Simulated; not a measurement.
# La34SnO54 at 3 levels of theory: results, times and hardware

The system is a supercell of composition La34SnO54 with a charge of −2 per cell. A run at the HSE06 level (89 atoms, 1×1×1 k mesh) finished in 3.1 min, on 8 threads of an AMD EPYC 9R45 (Zen 5).

Cell: 89 atoms, edges of 11.822, 11.822 and 12.376 Å, angles of 90°, 90° and 120°, 16.83 Å³ per atom. Single points with forces, run with an electronic-structure code. Settings: no spin polarisation. Hardware for each run: 8 threads of an AMD EPYC 9R45 (Zen 5).
- PBE (plane waves to 420 eV with PAW (an earlier set); 1×1×1 shifted mesh): 16 s; gap 3.28 eV, largest force 0.042 eV/Å
- r²SCAN (plane waves to 500 eV with PAW (an earlier set); 1×1×1 mesh): 11 s; gap 3.64 eV, largest force 0.320 eV/Å
- HSE06 (plane waves to 420 eV with PAW (an earlier set); 1×1×1 mesh): 3.1 min; gap 4.62 eV, largest force 0.355 eV/Å

No ratio to PBE is drawn for r²SCAN or HSE06, since the runs differ in settings.

The HSE06 run was launched with `dft run input.yaml --threads 8 --pin off --max-ram 19783MiB --backend cpu --events-out ev --progress --plain --runs-dir out`.

Each time is the wall time of a single run on a host shared with other jobs, which makes it rough. The program was a development build of December 2026, and later builds may differ in speed. Gaps lie between the cell's highest filled and lowest empty level on the k mesh. The results hold for the settings shown, and need not be converged.
